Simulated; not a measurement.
# CH4CuGe at 2 levels of theory: results, times and hardware

CH4CuGe has 7 atoms, and is taken here with a charge of −1 and with spin multiplicity 3, which need not be its ground state. A run at the PBE0/def2-TZVPD level (175 basis functions) needed 21 s, on 2 threads of an Arm Neoverse V1. Every run below took under a minute.

Neighbour distances include: Cu–Ge 2.74 Å, Ge–C 1.90 Å, Cu–C 2.04 Å, Ge–H 1.63 Å. Single point, run with an electronic-structure code. Settings: def2-TZVPD (175 functions); unrestricted. PBE0 took 21 s on 2 threads of an Arm Neoverse V1. Result: energy −3757.43196 hartree.

Another geometry was used too. Neighbour distances include: Cu–Ge 2.57 Å, Ge–C 1.90 Å, Cu–C 1.99 Å, Ge–H 1.62 Å. Single point, computed with an electronic-structure code. Settings: def2-SVPD (124 functions); unrestricted; no search from other starts. r²SCAN-D4 took 7.2 s on 2 threads of an Arm Neoverse V1. Result: energy −3757.42535 hartree.

The PBE0/def2-TZVPD run was launched with `dft run input.yaml --threads 2 --pin off --max-ram 4350MiB --events-out events.jsonl --progress --plain --runs-dir runs`.

Times are wall-clock times, each measured once on a shared host, where other jobs can slow it. The program was a development build of December 2026, and later builds may differ in speed. Unless noted, its times include a search for a lower state from other starts. The results hold for the settings shown, and need not be converged.
